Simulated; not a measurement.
What HF and r²SCAN cost for C4H11PSi

C4H11PSi (SMILES [SiH3]PC1CCC1) has 17 atoms, and is taken here as neutral and with spin multiplicity 1. A run at the r²SCAN-D4/def2-SVP level (147 basis functions) needed 2.0 s, on 4 threads of an Arm Neoverse V1. Every run below took under ten seconds.

Neighbour distances include: Si–P 2.23 Å, C–P 1.86 Å, C–C 1.54 Å, P–H 1.39 Å. Single points, run with an electronic-structure code. Each one ran with 4 threads of an Arm Neoverse V1.

Method     Basis                     Energy (hartree)  Wall time  Notes
r²SCAN-D4  def2-SVP (147 functions)  −789.38875        2.0 s      no search from other starts
HF         STO-3G (49 functions)     −778.55618        0.20 s

No ratio is drawn from the two times, since the runs differ in settings.

The r²SCAN-D4/def2-SVP run was launched with:
    dft run input.yaml --threads 4 --pin off --max-ram 7830MiB --events-out events.jsonl --progress --plain --runs-dir runs

Times are wall-clock times, each measured once on a host shared with other jobs, which makes it rough. The times of the program are those of a development build of December 2026. Unless noted, its times include a search for a lower state from other starts. The results hold for the settings shown, and need not be converged.
